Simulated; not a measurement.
# Timings for C8H16Cl2N2Sn: PBE, PBE0 and more

C8H16Cl2N2Sn has 29 atoms, and is taken here with a charge of +1 and with spin multiplicity 2. A run at the PBE0-D4/def2-TZVP level (530 basis functions) took 10 s, on one NVIDIA H100 GPU and 2 threads of an AMD EPYC 7R13 (Zen 3). Every run below took under a minute.

Neighbour distances include: Sn–Cl 2.39 Å, Sn–N 2.04 to 2.06 Å, C–N 1.46 to 1.47 Å, C–C 1.55 to 1.56 Å. Single points, computed with an electronic-structure code. Settings: def2-TZVP (530 functions); unrestricted; no search from other starts; density fitting; core potential. Hardware for each run: one NVIDIA H100 GPU and 2 threads of an AMD EPYC 7R13 (Zen 3).

| Method | Energy (hartree) | Wall time | Notes |
| --- | --- | --- | --- |
| PBE-D4 | −1557.76962 | 8.0 s | started from an earlier run |
| B97M-V | −1558.42195 | 15 s | started from an earlier run |
| PBE0-D4 | −1557.88599 | 10 s |  |

No ratio to PBE-D4 is drawn for B97M-V or PBE0-D4, because of different settings or a start from an earlier run.

The PBE0-D4 run was launched with `dft run in.yaml --threads 2 --pin off --events-out ev --progress --plain --max-ram 32768MiB --backend cuda --devices 0, --max-vram 18GiB`.

Each time is the wall time of a single run on a host shared with other jobs, which makes it rough. Other jobs may have used the GPU too. The times of the program are those of a development build of December 2026. The results hold for the settings shown, and need not be converged.
